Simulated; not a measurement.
# How long does r²SCAN take for CHBNaS?

CHBNaS (SMILES B1[C]2[Na-][S+]12) has 5 atoms, and is taken here as neutral and with spin multiplicity 2. A run at the r²SCAN-D4/def2-SVP level (66 basis functions) needed 5.1 s, on 1 thread of an Arm Neoverse V1. Every run below took under ten seconds.

Neighbour distances include: Na–S 2.83 Å, C–S 1.86 Å, B–S 1.82 Å, Na–C 2.20 Å. Single points, run with an electronic-structure code. Settings: unrestricted. Each run used 1 thread of an Arm Neoverse V1.

| Method | Basis | Energy (hartree) | Wall time | Notes |
| --- | --- | --- | --- | --- |
| r²SCAN-D4 | def2-SVP (66 functions) | −623.65346 | 5.1 s | no search from other starts |
| HF | STO-3G (29 functions) | −615.29747 | 0.25 s |  |

No ratio is drawn from the two times, since the runs differ in settings.

The r²SCAN-D4/def2-SVP run was launched with `dft run input.yaml --threads 1 --pin off --max-ram 2610MiB --events-out events.jsonl --progress --plain --runs-dir runs`.

Times are wall-clock times, each measured once on a host shared with other jobs, which makes it rough. The program was a development build of December 2026, and later builds may differ in speed. Unless noted, its times include a search for a lower state from other starts. Results belong to these settings; their convergence is not shown here.
